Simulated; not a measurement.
# C4H8Cl2O: results and run times by method

C4H8Cl2O (SMILES COC(CCl)CCl) has 15 atoms, and is taken here as neutral and with spin multiplicity 1. A run at the CCSD(T)/def2-SVP level (146 basis functions) took 34 s, on 4 threads of an Arm Neoverse V1. Every run below took under a minute.

Neighbour distances: C–Cl 1.80 Å, C–O 1.40 to 1.41 Å, C–C 1.53 Å, C–H 1.10 to 1.11 Å. Single points, run with an electronic-structure code. Hardware for each run: 4 threads of an Arm Neoverse V1.
- MP2 (def2-TZVPP, 351 functions; 15 frozen orbitals): 11 s; energy −1151.39763 hartree, correlation energy −1.30682 hartree
- CCSD(T) (def2-SVP, 146 functions; 15 frozen orbitals): 34 s; energy −1150.63423 hartree, correlation energy −1.12359 hartree

No cost ratio is given, since the runs differ in settings.

Another geometry was used too. Neighbour distances: C–Cl 1.77 to 1.78 Å, C–O 1.41 Å, C–C 1.53 Å, C–H 1.09 to 1.11 Å. Single point, run with an electronic-structure code. Settings: def2-SVP (146 functions); no search from other starts. r²SCAN-D4 took 1.9 s on 4 threads of an Arm Neoverse V1. Result: energy −1152.19707 hartree.

The CCSD(T)/def2-SVP run was launched with `dft run input.yaml --threads 4 --pin off --max-ram 7830MiB --events-out events.jsonl --progress --plain --runs-dir runs`.

Times are wall-clock times, each measured once on a host shared with other jobs, which makes it rough. The times of the program are those of a development build of December 2026. Unless noted, its times include a search for a lower state from other starts. The results hold for the settings shown, and need not be converged.
